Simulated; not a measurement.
What HF and r²SCAN cost for BSiNH4F3

BSiNH4F3 (SMILES [NH3+][Si](F)(F)BF) has 10 atoms, and is taken here with a charge of +1 and with spin multiplicity 1. A run at the r²SCAN-D4/def2-SVP level (108 basis functions) needed 2.2 s, on 2 threads of an Intel Xeon Platinum 8375C (Ice Lake). Every run below took under ten seconds.

Neighbour distances include: Si–F 1.59 Å, Si–N 1.93 Å, B–Si 1.97 Å, B–F 1.30 Å. Single points, computed with an electronic-structure code. Each run used 2 threads of an Intel Xeon Platinum 8375C (Ice Lake).

Method     Basis                     Energy (hartree)  HOMO–LUMO gap (eV)  Wall time  Notes
r²SCAN-D4  def2-SVP (108 functions)  −670.35715        4.94                2.2 s      no search from other starts
HF         STO-3G (38 functions)     −660.12656        –                   0.30 s

No ratio is drawn from the two times, since the runs differ in settings.

The r²SCAN-D4/def2-SVP run was launched with:
    dft run input.yaml --threads 2 --pin off --max-ram 4350MiB --events-out events.jsonl --progress --plain --runs-dir runs

Times are wall-clock times, each measured once on a shared host, where other jobs can slow it. The program was a development build of December 2026, and later builds may differ in speed. Unless noted, its times include a search for a lower state from other starts. Results belong to these settings; their convergence is not shown here.
